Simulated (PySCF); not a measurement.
How long does B3LYP take for C4H4ClO2?

C4H4ClO2 (SMILES O=C([O-])C=CCCl) has 11 atoms, and is taken here with a charge of −1 and with spin multiplicity 1. A TDDFT calculation at the B3LYP/def2-SVPD level (185 basis functions) took 49 s in PySCF, on 1 thread of an Intel Xeon at 2.5 GHz.

Neighbour distances: C–Cl 1.84 Å, C–O 1.25 Å, C–C 1.34 to 1.54 Å, C–H 1.10 Å. TDDFT calculation with polarisability, computed with PySCF 2.14.0 (with in-house routines). Settings: def2-SVPD (185 functions); density fitting; continuum solvent, dimethylsulfoxide. B3LYP (6 singlets) took 49 s on 1 thread of an Intel Xeon at 2.5 GHz. Result: lowest singlet excitation 4.41 eV, HOMO–LUMO gap 5.54 eV.

The geometry is the same as above. NMR calculation, computed with PySCF 2.14.0 (with in-house routines). Settings: pcSseg-1 (146 functions); density fitting; continuum solvent, dimethylsulfoxide. PBE0 took 34 s on 1 thread of an Intel Xeon at 2.5 GHz. Result: mean C shielding 55.5 ppm, mean H shielding 25.91 ppm, HOMO–LUMO gap 5.84 eV.

Times are wall-clock times, each measured once on a host shared with other jobs, which makes it rough. Results belong to these settings; their convergence is not shown here.
